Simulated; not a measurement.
Timings for SnGeSiH4: HF and r²SCAN

SnGeSiH4 (SMILES [SiH]1=[SnH][GeH2]1) has 7 atoms, and is taken here as neutral and with spin multiplicity 1. A run at the r²SCAN-D4/def2-SVP level (96 basis functions) took 1.8 s, on 2 threads of an Intel Xeon Platinum 8259CL (Cascade Lake).

Neighbour distances include: Sn–Ge 2.90 Å, Sn–Si 2.51 Å, Ge–Si 2.46 Å, Sn–H 1.81 Å. Single points, computed with an electronic-structure code. Each one ran with 2 threads of an Intel Xeon Platinum 8259CL (Cascade Lake).

Method     Basis                    Energy (hartree)  HOMO–LUMO gap (eV)  Wall time  Notes
r²SCAN-D4  def2-SVP (96 functions)  −2582.80743       1.45                1.8 s      no search from other starts; core potential
HF         STO-3G (58 functions)    −8302.83651       –                   0.83 s

No ratio is drawn from the two times, since the runs differ in settings.

The r²SCAN-D4/def2-SVP run was launched with:
    dft run input.yaml --threads 2 --pin off --max-ram 4350MiB --events-out events.jsonl --progress --plain --runs-dir runs

Times are wall-clock times, each measured once on a shared host, where other jobs can slow it. The times of the program are those of a development build of December 2026. Unless noted, its times include a search for a lower state from other starts. Results belong to these settings; their convergence is not shown here.
